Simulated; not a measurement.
# CH2F2OSi: results and run times by method

CH2F2OSi (SMILES O[C](F)[SiH+]F) has 7 atoms, and is taken here with a charge of +1 and with spin multiplicity 2. A run at the r²SCAN-D4/def2-SVP level (84 basis functions) finished in 1.1 s, on 2 threads of an Intel Xeon 6975P-C (Granite Rapids). Every run below took under ten seconds.

Neighbour distances include: Si–F 1.57 Å, Si–C 1.85 Å, C–F 1.32 Å, C–O 1.29 Å. Single points, computed with an electronic-structure code. Settings: unrestricted. Each one ran with 2 threads of an Intel Xeon 6975P-C (Granite Rapids).
- r²SCAN-D4 (def2-SVP, 84 functions; no search from other starts): 1.1 s; energy −602.89824 hartree
- HF (STO-3G, 31 functions): 0.12 s; energy −593.84573 hartree

No ratio is drawn from the two times, since the runs differ in settings.

The r²SCAN-D4/def2-SVP run was launched with `dft run input.yaml --threads 2 --pin off --max-ram 4350MiB --events-out events.jsonl --progress --plain --runs-dir runs`.

Times are wall-clock times, each measured once on a shared host, where other jobs can slow it. The times of the program are those of a development build of December 2026. Unless noted, its times include a search for a lower state from other starts. The results hold for the settings shown, and need not be converged.
